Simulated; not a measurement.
Si at 2 levels of theory: results, times and hardware

The system is a periodic cell of composition Si. A run at the HSE06 level (1000 atoms, 1×1×1 k mesh) needed 51 s, on one NVIDIA GB300 GPU and 8 threads of an Arm Neoverse V2. Every run below took under a minute.

Cell: 1000 atoms, space group Fd-3m, edges of 27.164 Å, angles of 90°, 20.04 Å³ per atom. Single points with forces and populations, run with an electronic-structure code. Settings: plane waves to 420 eV with PAW; a 1×1×1 k mesh; no spin polarisation. Hardware for each run: one NVIDIA GB300 GPU and 8 threads of an Arm Neoverse V2.

Method  Gap (eV)  Wall time
PBE     0.58      15 s
HSE06   1.14      51 s

No cost ratio is given, since the runs differ in settings. From PBE to HSE06 the gap goes from 0.58 to 1.14 eV.

Each time is the wall time of a single run on a shared host, where other jobs can slow it. Other jobs may have used the GPU too. The times of the program are those of a development build of December 2026. Gaps are read on the k mesh, which can miss the band edges. The results hold for the settings shown, and need not be converged.
